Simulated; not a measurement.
How long does CCSD(T) take for C4H12GaGeN?

C4H12GaGeN (SMILES C[C]([GeH3])=[N][Ga]([CH3])[CH3]) has 19 atoms, and is taken here as neutral and with spin multiplicity 1. A run at the CCSD(T)/def2-TZVPP level (419 basis functions) needed 19 s, on one NVIDIA H100 GPU and 4 threads of an AMD EPYC 7R13 (Zen 3).

Neighbour distances include: Ge–C 2.00 Å, Ga–N 1.83 Å, Ga–C 1.96 Å, C–N 1.25 Å. Single points, computed with an electronic-structure code. Hardware for each run: one NVIDIA H100 GPU and 4 threads of an AMD EPYC 7R13 (Zen 3).

Method     Basis                       Energy (hartree)  Correlation energy (hartree)  HOMO–LUMO gap (eV)  Dipole (D)  Wall time  Notes
BLYP-D4    def2-TZVPP (419 functions)  −4216.38141       –                             3.38                –           2.1 s
revPBE-D4  def2-TZVPP (419 functions)  −4216.01200       –                             3.36                –           1.9 s
B97M-V     def2-TZVPP (419 functions)  −4215.57539       –                             3.90                –           2.4 s
r²SCAN-D4  def2-TZVPP (419 functions)  −4216.18895       –                             3.72                1.42        2.3 s      also forces
HSE06-D4   def2-TZVPP (419 functions)  −4215.55377       –                             4.74                –           2.2 s
LC-ωPBE    def2-TZVPP (419 functions)  −4215.67388       –                             10.23               –           2.0 s
PBE0-D4    def2-TZVPP (419 functions)  −4215.56767       –                             5.52                –           1.9 s
PBE-QIDH   def2-TZVPP (419 functions)  −4214.86110       –                             –                   –           3.5 s      23 frozen orbitals
MP2        def2-QZVPP (823 functions)  −4213.64241       −1.95615                      –                   –           9.0 s      23 frozen orbitals
RPA@PBE    def2-TZVPP (419 functions)  −4213.74294       −2.25932                      –                   –           3.5 s      23 frozen orbitals
CCSD(T)    def2-TZVPP (419 functions)  −4213.09390       −1.49953                      –                   –           19 s       23 frozen orbitals

No ratio to BLYP-D4/def2-TZVPP is drawn for the higher levels, because of different settings or a GPU on a shared host.

The CCSD(T)/def2-TZVPP run was launched with:
    dft run in.yaml --threads 4 --pin off --events-out ev --progress --plain --max-ram 63488MiB --backend cuda --devices 0, --max-vram 37GiB

Times are wall-clock times, each measured once on a shared host, where other jobs can slow it. Other jobs may have used the GPU too. The times of the program are those of a development build of December 2026. Unless noted, its times include a search for a lower state from other starts. Results belong to these settings; their convergence is not shown here.
